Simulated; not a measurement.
# CH6ClInSi at 11 levels of theory: results, times and hardware

CH6ClInSi has 10 atoms, and is taken here as neutral and with spin multiplicity 1. A run at the CCSD(T)/def2-TZVPP level (249 basis functions) took 3.2 min, on 4 threads of an Arm Neoverse V1. Every run below took under five minutes.

Neighbour distances include: In–Cl 3.04 Å, In–Si 2.58 Å, C–Cl 1.81 Å, Si–C 1.91 Å. Single points, run with an electronic-structure code. Settings: core potential. Each one ran with 4 threads of an Arm Neoverse V1.

| Method | Basis | Energy (hartree) | Correlation energy (hartree) | HOMO–LUMO gap (eV) | Dipole (D) | Wall time | Notes |
| --- | --- | --- | --- | --- | --- | --- | --- |
| LDA | def2-TZVPP (249 functions) | −978.18655 | – | 3.71 | – | 1.6 s |  |
| BLYP-D4 | def2-TZVPP (249 functions) | −981.49329 | – | 3.82 | – | 2.9 s |  |
| B97M-V | def2-TZVPP (249 functions) | −981.37338 | – | 4.22 | – | 12 s |  |
| r²SCAN-D4 | def2-TZVPP (249 functions) | −981.54869 | – | 4.38 | 1.77 | 6.5 s | also forces |
| BHLYP-D4 | def2-TZVPP (249 functions) | −981.46310 | – | 7.27 | – | 4.2 s |  |
| HSE06-D4 | def2-TZVPP (249 functions) | −981.22277 | – | 4.88 | – | 4.4 s |  |
| PBE0-D4 | def2-TZVPP (249 functions) | −981.24202 | – | 5.63 | – | 4.0 s |  |
| PBE-QIDH | def2-TZVPP (249 functions) | −980.85447 | – | – | – | 7.0 s | 15 frozen orbitals |
| MP2 | def2-QZVPP (459 functions) | −980.05765 | −1.01544 | – | – | 22 s | 15 frozen orbitals |
| RPA@PBE | def2-TZVPP (249 functions) | −980.25494 | −1.30025 | – | – | 6.5 s | 15 frozen orbitals |
| CCSD(T) | def2-TZVPP (249 functions) | −979.88427 | −0.86692 | – | – | 3.2 min | 15 frozen orbitals |

At the same numerical settings on the same kind of machine, PBE-QIDH/def2-TZVPP took about 4.5 times as long as LDA/def2-TZVPP, RPA@PBE/def2-TZVPP about 4.2 times and CCSD(T)/def2-TZVPP about 120 times. No ratio to LDA/def2-TZVPP is drawn for r²SCAN-D4/def2-TZVPP or MP2/def2-QZVPP, since the runs differ in settings.

The CCSD(T)/def2-TZVPP run was launched with `dft run in.yaml --threads 4 --pin off --events-out ev --progress --plain --max-ram 10444MiB`.

Each time is the wall time of a single run on a shared host, where other jobs can slow it. The program was a development build of December 2026, and later builds may differ in speed. Unless noted, its times include a search for a lower state from other starts. The results hold for the settings shown, and need not be converged.
